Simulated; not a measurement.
The cost of calculations on KNaCl2

The system is a periodic cell of composition KNaCl2. A run at the HSE06 level (4 atoms, 6×6×4 k mesh) needed 11 min, on 1 thread of an Intel Xeon 6975P-C (Granite Rapids).

Cell: 4 atoms, edges of 4.249, 4.249 and 7.450 Å, angles of 106.6°, 106.6° and 60.2°, 27.55 Å³ per atom. Single points, run with an electronic-structure code. Settings: a 6×6×4 k mesh; no spin polarisation. Each run used 1 thread of an Intel Xeon 6975P-C (Granite Rapids).

Method  Basis        Gap (eV)  Pressure (GPa)  Wall time  Notes
PBE     PAW, 420 eV  4.95      0.0             24 s       also forces, stress, bands on a path, DOS, Bader charges, populations and fields on a grid
r²SCAN  PAW, 500 eV  5.64      –               6.7 s      started from an earlier run; also analysis of states
HSE06   PAW, 420 eV  6.28      −0.4            11 min     also forces, stress, bands on a path, DOS and populations

No ratio to PBE is drawn for r²SCAN or HSE06, since the runs differ in settings. The gap is 1.33 eV wider with HSE06 than with PBE.

Starting cell: 16 atoms, space group C2/m, edges of 7.270, 7.270 and 8.395 Å, angles of 90°, 106.8° and 99.6°, 26.14 Å³ per atom. Relaxations of cell and atoms, computed with an electronic-structure code. Settings: a 4×4×4 k mesh; no spin polarisation.

Method  Basis        Relaxed volume (Å³/atom)  Gap (eV)  Wall time  Hardware
PBEsol  PAW, 420 eV  26.17                     4.91      75 s       4 threads, Intel Xeon 6975P-C (Granite Rapids)
r²SCAN  PAW, 500 eV  26.57                     5.72      2.1 min    4 threads, Intel Xeon Platinum 8559C (Emerald Rapids)

No ratio is drawn from the two times, since the runs differ in hardware and settings.

The HSE06 run was launched with:
    dft run input.yaml --threads 1 --pin off --max-ram 2560MiB --backend cpu --events-out ev --progress --plain --runs-dir out

Each time is the wall time of a single run on a shared host, where other jobs can slow it. The program was a development build of December 2026, and later builds may differ in speed. Gaps are read on the k mesh, which can miss the band edges. The results hold for the settings shown, and need not be converged.
